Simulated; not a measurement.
# The cost of calculations on Ga32SiN32

The system is a supercell of composition Ga32SiN32. A run at the HSE06 level (65 atoms, 1×1×1 shifted k mesh) finished in 5.8 min, on 7 threads of an Arm Neoverse V2. Every run below took under ten minutes.

Cell: 65 atoms, edges of 8.996 Å, angles of 90°, 11.20 Å³ per atom. Single point with forces, populations and analysis of states, run with an electronic-structure code. Settings: plane waves to 420 eV with PAW; a 1×1×1 shifted k mesh; no spin polarisation; symmetry off. HSE06 took 5.8 min on 7 threads of an Arm Neoverse V2. Result: gap 2.01 eV, largest force 0.315 eV/Å.

Starting cell: 65 atoms, edges of 8.996 Å, angles of 90°, 11.20 Å³ per atom. Its atoms' positions may differ from those above. Relaxation of the atoms, run with an electronic-structure code. Further output: populations. Settings: plane waves to 420 eV with PAW; a 1×1×1 shifted k mesh; no spin polarisation; symmetry off. PBEsol took 2.0 min on 7 threads of an Arm Neoverse V2. Result: gap 0.99 eV.

The HSE06 run was launched with `dft run in.yaml --threads 7 --pin off --max-ram 13300MiB --runs-dir r --events-out ev --progress --plain`.

Times are wall-clock times, each measured once on a host shared with other jobs, which makes it rough. The times of the program are those of a development build of December 2026. Gaps lie between the cell's highest filled and lowest empty level on the k mesh. The 1×1×1 mesh is coarse, and a denser one would cost more. Results belong to these settings; their convergence is not shown here.
